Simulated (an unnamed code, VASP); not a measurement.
# Mg5Cd11Te16: results and run times by method

The system is an interface cell of composition Mg5Cd11Te16. A run at the HSE06 level (32 atoms, 4×4×1 k mesh) needed 1.7 min in the unnamed code, on one NVIDIA GB300 GPU and 8 threads of an Arm Neoverse V2.

Cell: 32 atoms, edges of 4.553, 4.553 and 52.135 Å, angles of 90°. Single points with forces, populations and analysis of states, computed with the unnamed code. Settings: a 4×4×1 k mesh; no spin polarisation. Hardware for each run: one NVIDIA GB300 GPU and 8 threads of an Arm Neoverse V2.
- r²SCAN (plane waves to 500 eV with PAW): 8.7 s; gap 1.44 eV, largest force 0.139 eV/Å
- HSE06 (plane waves to 420 eV with PAW): 1.7 min; gap 1.80 eV, largest force 0.140 eV/Å

No ratio is drawn from the two times, since the runs differ in settings.

Another structure of this composition: 32 atoms, edges of 4.553, 4.553 and 51.996 Å, angles of 90°. Single point with forces and stress, computed with VASP 6.6.1. Settings: plane waves to 520 eV with PAW (Cd, Mg, Te); a 6×6×1 k mesh; no spin polarisation. PBEsol result: gap 0.86 eV, largest force 0.183 eV/Å.

Times are wall-clock times, each measured once on a shared host, where other jobs can slow it. Other jobs may have used the GPU too. The times of the unnamed code are those of a development build of December 2026. Gaps lie between the cell's highest filled and lowest empty level on the k mesh. Results belong to these settings; their convergence is not shown here.
